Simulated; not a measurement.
# Zr7AsO16 at 3 levels of theory: results, times and hardware

The system is a supercell of composition Zr7AsO16. A run at the HSE06 level (24 atoms, 1×1×1 shifted k mesh) took 26 s, on 8 threads of an Intel Xeon Platinum 8488C (Sapphire Rapids), building on an earlier run.

Cell: 24 atoms, edges of 7.358 Å, angles of 121°, 121° and 88.2°, 11.55 Å³ per atom. Single points with forces, computed with an electronic-structure code. Settings: a 1×1×1 shifted k mesh; spin-polarised; total moment held. Hardware for each run: 8 threads of an Intel Xeon Platinum 8488C (Sapphire Rapids).

| Method | Basis | Gap (eV) | Largest force (eV/Å) | Net moment (μB) | Wall time | Notes |
| --- | --- | --- | --- | --- | --- | --- |
| PBE | PAW (an earlier set), 550 eV | 0.44 | 0.013 | 1.00 | 3.1 s |  |
| r²SCAN | PAW (an earlier set), 500 eV | 0.80 | 0.254 | 1.00 | 5.9 s |  |
| HSE06 | PAW (an earlier set), 420 eV | 1.63 | 0.314 | 1.00 | 26 s | started from an earlier run; also populations, field gradients and analysis of states |

No ratio to PBE is drawn for r²SCAN or HSE06, since the runs differ in settings.

The HSE06 run was launched with `dft run input.yaml --threads 8 --pin off --max-ram 18841MiB --backend cpu --events-out ev --progress --plain --runs-dir out`.

Times are wall-clock times, each measured once on a host shared with other jobs, which makes it rough. The times of the program are those of a development build of December 2026. With spin, its times can include a search for a lower state. Gaps lie between the cell's highest filled and lowest empty level on the k mesh. The 1×1×1 mesh is coarse, and a denser one would cost more. The results hold for the settings shown, and need not be converged.
